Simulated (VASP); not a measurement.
# What LDA and r²SCAN cost for Be3Pd

The system is a crystal of composition Be3Pd. A relaxation of cell and atoms at the r²SCAN level (4 atoms, 10×10×10 k mesh) needed 17 min in VASP, with 1 MPI rank on an Intel Xeon Platinum 8259CL (Cascade Lake).

Starting cell: 4 atoms, space group I4/mmm, edges of 4.299 Å, angles of 134.6°, 134.6° and 66.2°, 9.93 Å³ per atom. Relaxations of cell and atoms, run with VASP 6.6.1. Settings: plane waves to 600 eV with PAW (Be, Pd); no spin polarisation.

| Method | k mesh | Relaxed volume (Å³/atom) | Gap (eV) | Wall time | Hardware |
| --- | --- | --- | --- | --- | --- |
| LDA | 9×9×9 | 9.46 | none | 1.8 min | 1 MPI rank, AMD EPYC 9R45 (Zen 5) |
| PBEsol | 8×8×10 | 9.71 | none | 2.3 min | 1 MPI rank, Intel Xeon |
| r²SCAN | 10×10×10 | 9.84 | none | 17 min | 1 MPI rank, Intel Xeon Platinum 8259CL (Cascade Lake) |

No ratio to LDA is drawn for r²SCAN, since the runs differ in hardware and settings. The time of r²SCAN includes a first step with PBE, which took 1.8 min.

Each step of the r²SCAN run was launched with `mpirun -np 1 vasp_std > vasp.out`.

Each time is the wall time of a single run on a shared host, where other jobs can slow it. Results belong to these settings; their convergence is not shown here.
